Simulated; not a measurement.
# The cost of calculations on GaSiPH2F2

GaSiPH2F2 has 7 atoms, and is taken here as neutral and with spin multiplicity 1. A run at the r²SCAN-D4/def2-SVP level (106 basis functions) took 1.1 s, on 2 threads of an Intel Xeon 6975P-C (Granite Rapids).

Neighbour distances include: Ga–F 1.87 Å, Si–P 2.08 Å, Si–F 1.66 Å, P–H 1.40 Å. No bond of normal length joins SiPH2F and GaF, which come within 2.57 Å. Single points, computed with an electronic-structure code. Each run used 2 threads of an Intel Xeon 6975P-C (Granite Rapids).
- r²SCAN-D4 (def2-SVP, 106 functions; no search from other starts): 1.1 s; energy −2755.91769 hartree, HOMO–LUMO gap 3.66 eV
- HF (STO-3G, 48 functions): 1.2 s; energy −2720.51764 hartree

No ratio is drawn from the two times, since the runs differ in settings.

The r²SCAN-D4/def2-SVP run was launched with `dft run input.yaml --threads 2 --pin off --max-ram 4350MiB --events-out events.jsonl --progress --plain --runs-dir runs`.

Times are wall-clock times, each measured once on a host shared with other jobs, which makes it rough. The times of the program are those of a development build of December 2026. Unless noted, its times include a search for a lower state from other starts. The results hold for the settings shown, and need not be converged.
